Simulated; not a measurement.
# The cost of calculations on C2Si2

C2Si2 has 4 atoms, and is taken here as neutral and with spin multiplicity 5, which need not be its ground state. A run at the CCSD(T)/def2-TZVPP level (146 basis functions) needed 18 s, on 4 threads of an Arm Neoverse V2, building on an earlier run. Every run below took under a minute.

Neighbour distances: Si–C 1.91 to 2.25 Å, C–C 1.33 Å. Single points, computed with an electronic-structure code. Settings: unrestricted; no search from other starts; started from an earlier run. Each one ran with 4 threads of an Arm Neoverse V2.

| Method | Basis | Energy (hartree) | Correlation energy (hartree) | Wall time | Notes |
| --- | --- | --- | --- | --- | --- |
| LDA | def2-TZVP (136 functions) | −651.90034 | – | 0.75 s |  |
| PBE-D4 | def2-TZVP (136 functions) | −654.53208 | – | 1.4 s |  |
| r²SCAN-D4 | def2-TZVP (136 functions) | −654.81184 | – | 3.0 s |  |
| B3LYP-D4 | def2-TZVP (136 functions) | −654.94583 | – | 1.6 s |  |
| PBE0-D4 | def2-TZVP (136 functions) | −654.56998 | – | 1.6 s |  |
| ωB97M-V | def2-TZVP (136 functions) | −654.83479 | – | 13 s |  |
| PBE-QIDH | def2-TZVP (136 functions) | −654.35620 | – | 3.0 s | 12 frozen orbitals |
| MP2 | def2-TZVP (136 functions) | −653.74266 | −0.39282 | 1.1 s | 12 frozen orbitals |
| RPA@PBE | def2-TZVP (136 functions) | −654.05733 | −0.79136 | 1.8 s | 12 frozen orbitals |
| CCSD(T) | def2-TZVPP (146 functions) | −653.83264 | −0.48255 | 18 s | 12 frozen orbitals |

No ratio to PBE-D4/def2-TZVP is drawn for the higher levels, because of different settings or a start from an earlier run. ⟨S²⟩ of the unrestricted determinant reaches 6.34, against 6.00 for a pure spin state. The T1 diagnostic reaches 0.068, so coupled cluster is less dependable here than usual.

The CCSD(T)/def2-TZVPP run was launched with `dft run in.yaml --threads 4 --pin off --events-out ev --progress --plain --max-ram 3916MiB`.

Each time is the wall time of a single run on a host shared with other jobs, which makes it rough. The times of the program are those of a development build of December 2026. The results hold for the settings shown, and need not be converged.
